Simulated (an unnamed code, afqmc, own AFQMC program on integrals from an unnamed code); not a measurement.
# The cost of calculations on TiF2

TiF2 has 3 atoms, and is taken here with a charge of +1 and with spin multiplicity 2.

Neighbour distances: Ti–F 1.82 Å. Single points, run with the unnamed code. Settings: unrestricted.

| Method | Basis | Energy (hartree) | Correlation energy (hartree) | Wall time | Hardware | Notes |
| --- | --- | --- | --- | --- | --- | --- |
| PBE | def2-TZVP (107 functions) | −1048.63414 | – | 9.0 s | 1 thread, AMD EPYC 7R13 (Zen 3) |  |
| r²SCAN | def2-TZVP (107 functions) | −1048.92774 | – | 10 s | 1 thread, AMD EPYC 7R13 (Zen 3) |  |
| B3LYP | def2-TZVP (107 functions) | −1049.05176 | – | 18 s | 1 thread, AMD EPYC 7R13 (Zen 3) |  |
| PBE0 | def2-TZVP (107 functions) | −1048.64192 | – | 8.0 s | 1 thread, AMD EPYC 7R13 (Zen 3) |  |
| ωB97M-V | def2-TZVP (107 functions) | −1048.93122 | – | 13 s | 1 thread, AMD EPYC 7R13 (Zen 3) |  |
| B2PLYP | def2-TZVP (107 functions) | −1048.69163 | – | 7.0 s | 1 thread, AMD EPYC 7R13 (Zen 3) | 11 frozen orbitals |
| CCSD(T) | def2-TZVPP (126 functions) | −1047.84457 | −0.60084 | 7.0 s | 1 × NVIDIA H100 + 1 thread, AMD EPYC 7R13 (Zen 3) | 11 frozen orbitals |
| CCSD(T) | def2-QZVPP (207 functions) | −1047.92118 | −0.65082 | 18 s | 1 × NVIDIA H100 + 1 thread, AMD EPYC 7R13 (Zen 3) | 11 frozen orbitals |

No ratio to PBE/def2-TZVP is drawn for the higher levels, because of different hardware or settings or searches for a lower state.

The geometry is the same as above. Single point, computed with afqmc (an in-house AFQMC program). Settings: def2-TZVP (107 functions); unrestricted; 17 correlated electrons; integrals made beforehand. AFQMC/CISD (phaseless, with the CISD trial state; statistical error 0.46 millihartree) result: energy −1047.83356 hartree.

The AFQMC/CISD/def2-TZVP run was launched with `afqmc ham --method phaseless --trial cisd --walkers 1800 --populations 20 --least-time 60 --time-step 0.005 --steps-per-block 50 --equilibration-blocks 40 --max-blocks 4000 --target-error 0.00024 --factor-cut 1e-05 --start spin_pure --seed 6687 --release-times 0.24,0.51,0.99,1.5 --release-step 0.03 --release-every 4 --taylor-order 6`.

Times are wall-clock times, each measured once on a shared host, where other jobs can slow it. Other jobs may have used the GPU too. The times of the unnamed code are those of a development build of December 2026. Unless noted, its times include a search for a lower state from other starts. The results hold for the settings shown, and need not be converged.
